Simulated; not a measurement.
# The cost of calculations on C2H6AlNS

C2H6AlNS has 11 atoms, and is taken here as neutral and with spin multiplicity 3, which need not be its ground state. A run at the r²SCAN50-D3(BJ)-ATM/cc-pVTZ level (242 basis functions) took 11 s, on 4 threads of an Intel Xeon 6975P-C (Granite Rapids). Every run below took under a minute.

Neighbour distances include: Al–S 2.40 Å, C–S 1.65 Å, Al–C 1.96 Å, C–N 1.45 Å. Single point with forces, computed with an electronic-structure code. Settings: cc-pVTZ (242 functions); unrestricted. r²SCAN50-D3(BJ)-ATM took 11 s on 4 threads of an Intel Xeon 6975P-C (Granite Rapids). Result: energy −774.99561 hartree, dipole 2.57 D.

Another geometry was used too. Neighbour distances include: Al–S 2.68 Å, C–S 1.84 Å, Al–C 2.20 Å, C–N 1.62 Å. The geometry need not be a minimum. Single point, computed with an electronic-structure code. Settings: 6-31G (65 functions); unrestricted. revPBE0-D4 took 2.7 s on 4 threads of an Intel Xeon 6975P-C (Granite Rapids). Result: energy −774.73444 hartree.

The r²SCAN50-D3(BJ)-ATM/cc-pVTZ run was launched with `dft run in.yaml --threads 4 --pin off --events-out ev --progress --plain --max-ram 10444MiB`.

Each time is the wall time of a single run on a shared host, where other jobs can slow it. The times of the program are those of a development build of December 2026. Unless noted, its times include a search for a lower state from other starts. Results belong to these settings; their convergence is not shown here.
